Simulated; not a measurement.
# How long does CCSD(T) take for C2H2BS?

C2H2BS has 6 atoms, and is taken here as neutral and with spin multiplicity 2. A run at the CCSD(T)/def2-TZVPP level (163 basis functions) needed 84 s, on 2 threads of an Arm Neoverse V2. Every run below took under five minutes.

Neighbour distances: C–C 1.27 Å, B–C 1.37 Å, S–H 1.34 to 1.35 Å. No bond of normal length joins C2B and H2S, which come within 2.37 Å. Single points, run with an electronic-structure code. Settings: def2-TZVPP (163 functions); unrestricted. Hardware for each run: 2 threads of an Arm Neoverse V2.
- PBE-D4: 8.5 s; energy −499.93322 hartree
- r²SCAN-D4: 6.0 s; energy −500.15348 hartree
- B3LYP-D4: 4.1 s; energy −500.27755 hartree
- PBE0-D4: 3.1 s; energy −499.96761 hartree
- ωB97M-V: 9.0 s; energy −500.17643 hartree
- CCSD(T) (8 frozen orbitals): 84 s; energy −499.52960 hartree, correlation energy −0.58897 hartree

No ratio to PBE-D4 is drawn for the higher levels, because of different settings or searches for a lower state. ⟨S²⟩ of the unrestricted determinant reaches 1.18, against 0.75 for a pure spin state. The T1 diagnostic reaches 0.049, so coupled cluster is less dependable here than usual.

The CCSD(T) run was launched with `dft run in.yaml --threads 2 --pin off --events-out ev --progress --plain --max-ram 4352MiB`.

Times are wall-clock times, each measured once on a host shared with other jobs, which makes it rough. The program was a development build of December 2026, and later builds may differ in speed. Unless noted, its times include a search for a lower state from other starts. The results hold for the settings shown, and need not be converged.
